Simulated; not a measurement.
# CH5BCaGe: results and run times by method

CH5BCaGe has 9 atoms, and is taken here as neutral and with spin multiplicity 1. A run at the r²SCAN-D4/def2-SVP level (109 basis functions) finished in 2.4 s, on 2 threads of an Intel Xeon at 2.7 GHz. Every run below took under ten seconds.

Neighbour distances include: Ca–Ge 2.60 Å, Ge–C 2.15 Å, B–C 1.51 Å, Ge–H 1.70 Å. Single points, run with an electronic-structure code. Each run used 2 threads of an Intel Xeon at 2.7 GHz.

| Method | Basis | Energy (hartree) | Wall time | Notes |
| --- | --- | --- | --- | --- |
| r²SCAN-D4 | def2-SVP (109 functions) | −2820.00784 | 2.4 s | no search from other starts |
| HF | STO-3G (46 functions) | −2786.30931 | 0.37 s |  |

No ratio is drawn from the two times, since the runs differ in settings.

The r²SCAN-D4/def2-SVP run was launched with `dft run input.yaml --threads 2 --pin off --max-ram 4350MiB --events-out events.jsonl --progress --plain --runs-dir runs`.

Times are wall-clock times, each measured once on a shared host, where other jobs can slow it. The times of the program are those of a development build of December 2026. Unless noted, its times include a search for a lower state from other starts. The results hold for the settings shown, and need not be converged.
